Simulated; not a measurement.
# Ga32SnAs31 at 2 levels of theory: results, times and hardware

The system is a supercell of composition Ga32SnAs31. A run at the HSE06 level (64 atoms, 1×1×1 shifted k mesh) finished in 2.1 min, on one NVIDIA GB300 GPU and 8 threads of an Arm Neoverse V2.

Cell: 64 atoms, edges of 11.320 Å, angles of 90°, 22.67 Å³ per atom. Single point with forces, populations and analysis of states, computed with an electronic-structure code. Settings: plane waves to 420 eV with PAW; a 1×1×1 shifted k mesh; spin-polarised; symmetry off. HSE06 took 2.1 min on one NVIDIA GB300 GPU and 8 threads of an Arm Neoverse V2. Result: largest force 0.272 eV/Å.

At one k point in this cell, the results of HSE06 may be off.

Starting cell: 64 atoms, edges of 11.320 Å, angles of 90°, 22.67 Å³ per atom. Its atoms' positions may differ from those above. Relaxation of the atoms, computed with an electronic-structure code. Further output: populations. Settings: plane waves to 420 eV with PAW; a 1×1×1 shifted k mesh; spin-polarised; symmetry off. PBEsol took 16 s on one NVIDIA GB300 GPU and 8 threads of an Arm Neoverse V2. Result: gap 0.07 eV, net moment 0.99 μB.

The HSE06 run was launched with `dft run in.yaml --threads 8 --pin off --max-ram 118750MiB --runs-dir r --events-out ev --progress --plain --backend cuda --devices 0,`.

Each time is the wall time of a single run on a shared host, where other jobs can slow it. Other jobs may have used the GPU too. The times of the program are those of a development build of December 2026. With spin, its times can include a search for a lower state. Gaps lie between the cell's highest filled and lowest empty level on the k mesh. Results belong to these settings; their convergence is not shown here.
